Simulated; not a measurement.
# Sb2TeO2: results and run times by method

The system is a crystal of composition Sb2TeO2. A run at the r²SCAN level (5 atoms, 8×8×8 k mesh) finished in 1.8 min, on 1 thread of an Intel Xeon at 2.7 GHz, building on an earlier run. Every run below took under five minutes.

Cell: 5 atoms, space group Fmm2, edges of 7.001, 4.326 and 6.828 Å, angles of 74°, 36.4° and 69.6°, 23.03 Å³ per atom. Single points, run with an electronic-structure code. Settings: an 8×8×8 k mesh; no spin polarisation; started from an earlier run. Each run used 1 thread of an Intel Xeon at 2.7 GHz.
- PBE (plane waves to 420 eV with PAW; also analysis of states): 37 s; gap 1.00 eV
- r²SCAN (plane waves to 500 eV with PAW; also bands on a path): 1.8 min; gap 1.26 eV

No cost ratio is given, since the runs differ in settings.

The r²SCAN run was launched with `dft run input.yaml --threads 1 --pin off --max-ram 2560MiB --backend cpu --events-out ev --progress --plain --runs-dir out`.

Each time is the wall time of a single run on a shared host, where other jobs can slow it. The times of the program are those of a development build of December 2026. Gaps are read on the k mesh, which can miss the band edges. The results hold for the settings shown, and need not be converged.
